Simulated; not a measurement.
# Ge24 at 3 levels of theory: results, times and hardware

The system is a slab of composition Ge24. A run at the HSE06 level (24 atoms, 4×4×1 k mesh) finished in 29 min, on 8 threads of an AMD EPYC 7R43 (Zen 3).

Cell: 24 atoms, edges of 8.148, 8.148 and 21.802 Å, angles of 90°. Single points, computed with an electronic-structure code. Settings: plane waves to 420 eV with PAW (an earlier set); no spin polarisation. Each run used 8 threads of an AMD EPYC 7R43 (Zen 3).

| Method | k mesh | Gap (eV) | Largest force (eV/Å) | Wall time | Notes |
| --- | --- | --- | --- | --- | --- |
| PBE | 6×6×1 | 0.27 | 0.027 | 2.5 min | also forces and fields on a grid |
| HSE06 | 4×4×1 | 0.72 | – | 29 min |  |

No cost ratio is given, since the runs differ in settings.

Another structure of this composition, at the start: 24 atoms, edges of 7.995, 7.995 and 21.667 Å, angles of 90°. Relaxation of the atoms, run with an electronic-structure code. Further output: fields on a grid. Settings: plane waves to 500 eV with PAW (an earlier set); a 4×4×1 k mesh; no spin polarisation; symmetry off. r²SCAN+rVV10 took 26 min on 4 threads of an Intel Xeon 6975P-C (Granite Rapids). Result: gap 0.44 eV.

The HSE06 run was launched with `dft run input.yaml --threads 8 --pin off --max-ram 22528MiB --backend cpu --events-out ev --progress --plain --runs-dir out`.

Each time is the wall time of a single run on a host shared with other jobs, which makes it rough. The program was a development build of December 2026, and later builds may differ in speed. Gaps lie between the cell's highest filled and lowest empty level on the k mesh. The results hold for the settings shown, and need not be converged.
